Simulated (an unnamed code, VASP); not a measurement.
# What r²SCAN cost for Li2PdO3

The system is a crystal of composition Li2PdO3. A relaxation of cell and atoms at the r²SCAN+rVV10 level (12 atoms, 6×6×6 k mesh) needed 60 s in the unnamed code, on 4 threads of an Intel Xeon Platinum 8488C (Sapphire Rapids).

Starting cell: 12 atoms, space group C2/m, edges of 5.103, 5.103 and 5.060 Å, angles of 99.7°, 99.7° and 119.9°, 8.96 Å³ per atom. Relaxation of cell and atoms, computed with the unnamed code. Settings: plane waves to 500 eV with PAW; a 6×6×6 k mesh; no spin polarisation. r²SCAN+rVV10 took 60 s on 4 threads of an Intel Xeon Platinum 8488C (Sapphire Rapids). Result: relaxed volume 8.88 Å³/atom, gap 1.91 eV.

The cell is the same as at the start above. Single point with forces and stress, run with VASP 6.6.1. Settings: plane waves to 750 eV with PAW (Li_sv, O, Pd); a 6×6×4 k mesh; no spin polarisation; PBEsol. Result: gap 1.51 eV, pressure −0.1 GPa, largest force 0.018 eV/Å.

A busy host probably lengthened the run of PBEsol.

The r²SCAN+rVV10 run was launched with `dft run input.yaml --threads 4 --pin off --max-ram 4608MiB --backend cpu --events-out ev --progress --plain --runs-dir out`.

Times are wall-clock times, each measured once on a host shared with other jobs, which makes it rough. The times of the unnamed code are those of a development build of December 2026. Gaps are read on the k mesh, which can miss the band edges. Results belong to these settings; their convergence is not shown here.
